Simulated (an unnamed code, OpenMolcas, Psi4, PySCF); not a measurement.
RbF at 18 levels of theory: results, times and hardware

RbF has 2 atoms, and is taken here with a charge of +1 and with spin multiplicity 2. A run at the full CI/STO-3G level (27 basis functions) finished in 1.9 s in the unnamed code, on 1 thread of an Arm Neoverse V1.

Neighbour distances: Rb–F 2.34 Å. Single points, computed with the unnamed code. Settings: unrestricted.

Method    Basis                     Energy (hartree)  Correlation energy (hartree)  Wall time  Hardware                   Notes
PBE       def2-TZVP (64 functions)  −123.58242        –                             15 s       1 thread, Arm Neoverse V2  core potential
revPBE    def2-TZVP (64 functions)  −123.67413        –                             15 s       1 thread, Arm Neoverse V2  core potential
r²SCAN    def2-TZVP (64 functions)  −123.66108        –                             48 s       1 thread, Arm Neoverse V2  core potential
HF        def2-TZVP (64 functions)  −123.05462        –                             1.3 s      1 thread, Arm Neoverse V2  core potential
B3LYP     def2-TZVP (64 functions)  −123.69605        –                             21 s       1 thread, Arm Neoverse V2  core potential
HSE06     def2-TZVP (64 functions)  −123.58438        –                             17 s       1 thread, Arm Neoverse V2  core potential
PBE0      def2-TZVP (64 functions)  −123.58987        –                             15 s       1 thread, Arm Neoverse V2  core potential
B2PLYP    def2-TZVP (64 functions)  −123.55135        –                             26 s       1 thread, Arm Neoverse V2  1 frozen orbital; core potential
MP2       def2-TZVP (64 functions)  −123.31562        −0.26099                      1.8 s      1 thread, Arm Neoverse V2  1 frozen orbital; core potential
RPA@PBE   def2-TZVP (64 functions)  −123.47639        −0.43808                      22 s       1 thread, Arm Neoverse V2  1 frozen orbital; core potential
CCSD(T)   def2-TZVP (64 functions)  −123.33863        −0.28401                      6.0 s      1 thread, Arm Neoverse V2  1 frozen orbital; core potential
CCSDT     STO-3G (27 functions)     −3005.65471       −0.01980                      2.0 s      1 thread, Arm Neoverse V1  15 frozen orbitals
CCSDT(Q)  STO-3G (27 functions)     −3005.65470       −0.01978                      4.5 s      1 thread, Arm Neoverse V1  15 frozen orbitals
CCSDTQ    STO-3G (27 functions)     −3005.65469       −0.01978                      2.0 min    1 thread, Arm Neoverse V1  15 frozen orbitals
full CI   STO-3G (27 functions)     −3005.65469       –                             1.9 s      1 thread, Arm Neoverse V1  15 frozen orbitals

No ratio to PBE/def2-TZVP is drawn for the higher levels, because of different hardware or settings or searches for a lower state. MP2/def2-TZVP gives 92 % of the correlation energy of CCSD(T)/def2-TZVP.

The geometry is the same as above. Single points, run with Psi4 1.11. Settings: def2-TZVP (64 functions); unrestricted; core potential. Each one ran with 1 thread of an Intel Xeon at 2.5 GHz (Skylake/Cascade Lake).

Method   Energy (hartree)  Correlation energy (hartree)  Notes
PBE      −123.57727        –                             also forces
r²SCAN   −123.65647        –                             also forces
HF       −123.05462        –                             also forces
ωB97M-V  −123.60484        –
B2PLYP   −123.55135        –                             1 frozen orbital; density fitting for correlation
MP2      −123.31562        −0.26099                      1 frozen orbital
MP3      −123.33135        −0.27673                      1 frozen orbital
CCSD(T)  −123.33863        −0.28401                      1 frozen orbital

MP2 gives 92 % of the correlation energy of CCSD(T).

The geometry is the same as above. Single points, computed with PySCF 2.14.0. Settings: STO-3G (27 functions); unrestricted.

Method   Energy (hartree)  Correlation energy (hartree)  Hardware                   Notes
PBE      −3006.73818       –                             1 thread, Arm Neoverse V1
r²SCAN   −3007.36570       –                             1 thread, Arm Neoverse V1
HF       −3005.62548       –                             1 thread, Arm Neoverse V2
PBE0     −3007.00057       –                             1 thread, Arm Neoverse V1
B2PLYP   −3006.89298       –                             1 thread, Arm Neoverse V1  15 frozen orbitals
MP2      −3005.64183       −0.01635                      1 thread, Arm Neoverse V1  15 frozen orbitals
CISD     −3005.64460       −0.01913                      1 thread, Arm Neoverse V1  15 frozen orbitals
CCSD(T)  −3005.64495       −0.01948                      1 thread, Arm Neoverse V1  15 frozen orbitals
CCSDT    −3005.64499       −0.01951                      1 thread, Arm Neoverse V1  15 frozen orbitals

No ratio to PBE is drawn for the higher levels, because of a very short run.

The geometry is the same as above. Single points, run with OpenMolcas 26.06. Settings: def2-TZVP (64 functions); core potential. Each run used 1 thread of an Arm Neoverse V1.

Method   Energy (hartree)  Notes
PBE      −123.58242        unrestricted
r²SCAN   −123.66106        unrestricted
HF       −123.05462        unrestricted
PBE0     −123.58987        unrestricted
CCSD(T)  −123.33857        1 frozen orbital; restricted open-shell

The full CI/STO-3G run was launched with:
    dft run molecule.yaml --threads 1 --pin off --max-ram 3480MiB --events-out events.jsonl --progress --plain --runs-dir runs

Each time is the wall time of a single run on a shared host, where other jobs can slow it. The times of the unnamed code are those of a development build of December 2026. Unless noted, its times include a search for a lower state from other starts. Results belong to these settings; their convergence is not shown here.
